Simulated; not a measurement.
# The cost of calculations on C2H3FInNa

C2H3FInNa has 8 atoms, and is taken here as neutral and with spin multiplicity 1. A run at the r²SCAN-D4/def2-SVP level (98 basis functions) took 2.1 s, on 2 threads of an Arm Neoverse V1.

Neighbour distances include: Na–In 3.11 Å, In–F 2.20 Å, Na–F 2.03 Å, Na–C 2.62 to 2.80 Å. Single points, run with an electronic-structure code. Each one ran with 2 threads of an Arm Neoverse V1.
- r²SCAN-D4 (def2-SVP, 98 functions; no search from other starts; core potential): 2.1 s; energy −530.00384 hartree
- HF (STO-3G, 54 functions): 0.44 s; energy −6017.13664 hartree

No ratio is drawn from the two times, since the runs differ in settings.

The r²SCAN-D4/def2-SVP run was launched with `dft run input.yaml --threads 2 --pin off --max-ram 4350MiB --events-out events.jsonl --progress --plain --runs-dir runs`.

Times are wall-clock times, each measured once on a host shared with other jobs, which makes it rough. The program was a development build of December 2026, and later builds may differ in speed. Unless noted, its times include a search for a lower state from other starts. The results hold for the settings shown, and need not be converged.
